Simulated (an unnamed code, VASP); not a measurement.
# The cost of calculations on Ga26BAs27

The system is a supercell of composition Ga26BAs27 with a charge of −1 per cell. A run at the HSE06 level (54 atoms, 1×1×1 shifted k mesh) needed 2.6 min in the unnamed code, on one NVIDIA H100 GPU and 2 threads of an AMD EPYC 7R13 (Zen 3), building on an earlier run.

Cell: 54 atoms, edges of 12.017 Å, angles of 60°, 22.72 Å³ per atom. Single points with forces, computed with the unnamed code. Settings: spin-polarised; total moment held. Hardware for each run: one NVIDIA H100 GPU and 2 threads of an AMD EPYC 7R13 (Zen 3).
- r²SCAN (plane waves to 500 eV with PAW (an earlier set); 2×2×2 shifted mesh): 30 s; no gap, largest force 0.224 eV/Å, net moment 1.00 μB
- HSE06 (plane waves to 420 eV with PAW (an earlier set); 1×1×1 shifted mesh; started from an earlier run; also populations, field gradients and analysis of states): 2.6 min; largest force 0.474 eV/Å

No ratio is drawn from the two times, since the runs differ in settings. At one k point in this cell, the results of HSE06 may be off.

Another structure of this composition: 54 atoms, edges of 11.993 Å, angles of 60°, 22.59 Å³ per atom. Single point with forces, stress and populations, run with VASP 6.6.1. Settings: plane waves to 420 eV with PAW (As, B, Ga_d); a 1×1×1 k mesh; spin-polarised; PBE. Result: largest force 0.085 eV/Å.

Times are wall-clock times, each measured once on a shared host, where other jobs can slow it. Other jobs may have used the GPU too. The times of the unnamed code are those of a development build of December 2026. With spin, its times can include a search for a lower state. The results hold for the settings shown, and need not be converged.
